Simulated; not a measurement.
# How long does PBE0 take for ZrHOF3?

ZrHOF3 has 6 atoms, and is taken here with a charge of +1 and with spin multiplicity 2. A run at the PBE0-D4/def2-TZVP level (170 basis functions) took 22 s, on 2 threads of an AMD EPYC 7R13 (Zen 3), building on an earlier run.

Neighbour distances: Zr–F 1.90 Å, Zr–O 1.90 Å, O–H 0.96 Å. Single points, run with an electronic-structure code. Settings: def2-TZVP (170 functions); unrestricted; no search from other starts; core potential; started from an earlier run. Each one ran with 2 threads of an AMD EPYC 7R13 (Zen 3).
- PBE-D4: 11 s; energy −422.12349 hartree
- r²SCAN-D4: 21 s; energy −422.32630 hartree
- PBE0-D4: 22 s; energy −422.06541 hartree

No ratio to PBE-D4 is drawn for r²SCAN-D4 or PBE0-D4, because of a start from an earlier run.

The PBE0-D4 run was launched with `dft run in.yaml --threads 2 --pin off --events-out ev --progress --plain --max-ram 32768MiB --backend cpu`.

Times are wall-clock times, each measured once on a host shared with other jobs, which makes it rough. The program was a development build of December 2026, and later builds may differ in speed. The results hold for the settings shown, and need not be converged.
